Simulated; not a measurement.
# AlSiOF2 at 2 levels of theory: results, times and hardware

AlSiOF2 (SMILES O=[Si][Al]([F])[F]) has 5 atoms, and is taken here as neutral and with spin multiplicity 2. A run at the r²SCAN-D4/def2-SVP level (78 basis functions) took 1.7 s, on 2 threads of an Arm Neoverse V2. Every run below took under ten seconds.

Neighbour distances: Al–Si 2.43 Å, Al–F 1.66 to 1.67 Å, Si–O 1.51 Å. Single points, computed with an electronic-structure code. Settings: unrestricted. Hardware for each run: 2 threads of an Arm Neoverse V2.

| Method | Basis | Energy (hartree) | Wall time | Notes |
| --- | --- | --- | --- | --- |
| r²SCAN-D4 | def2-SVP (78 functions) | −806.38577 | 1.7 s | no search from other starts |
| HF | STO-3G (33 functions) | −794.54069 | 0.78 s |  |

No ratio is drawn from the two times, since the runs differ in settings. ⟨S²⟩ of the unrestricted determinant reaches 1.31, against 0.75 for a pure spin state.

The r²SCAN-D4/def2-SVP run was launched with `dft run input.yaml --threads 2 --pin off --max-ram 4350MiB --events-out events.jsonl --progress --plain --runs-dir runs`.

Each time is the wall time of a single run on a shared host, where other jobs can slow it. The times of the program are those of a development build of December 2026. Unless noted, its times include a search for a lower state from other starts. The results hold for the settings shown, and need not be converged.
